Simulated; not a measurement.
# The cost of calculations on C3H8LiSn

C3H8LiSn has 13 atoms, and is taken here with a charge of +1 and with spin multiplicity 1. A run at the CCSD(T)/def2-SVP level (117 basis functions) needed 39 s, on 2 threads of an Arm Neoverse N1.

Neighbour distances include: Sn–C 2.33 Å, C–C 1.53 to 1.55 Å, Li–C 2.08 to 2.46 Å, Sn–H 1.80 Å. Single points, computed with an electronic-structure code. Settings: core potential. Hardware for each run: 2 threads of an Arm Neoverse N1.

| Method | Basis | Energy (hartree) | Correlation energy (hartree) | Wall time | Notes |
| --- | --- | --- | --- | --- | --- |
| MP2 | def2-TZVPP (274 functions) | −339.77361 | −0.88248 | 21 s | 7 frozen orbitals |
| CCSD(T) | def2-SVP (117 functions) | −339.36995 | −0.61927 | 39 s | 7 frozen orbitals |

No cost ratio is given, since the runs differ in settings.

The CCSD(T)/def2-SVP run was launched with `dft run input.yaml --threads 2 --pin off --max-ram 4350MiB --events-out events.jsonl --progress --plain --runs-dir runs`.

Each time is the wall time of a single run on a shared host, where other jobs can slow it. The times of the program are those of a development build of December 2026. Unless noted, its times include a search for a lower state from other starts. The results hold for the settings shown, and need not be converged.
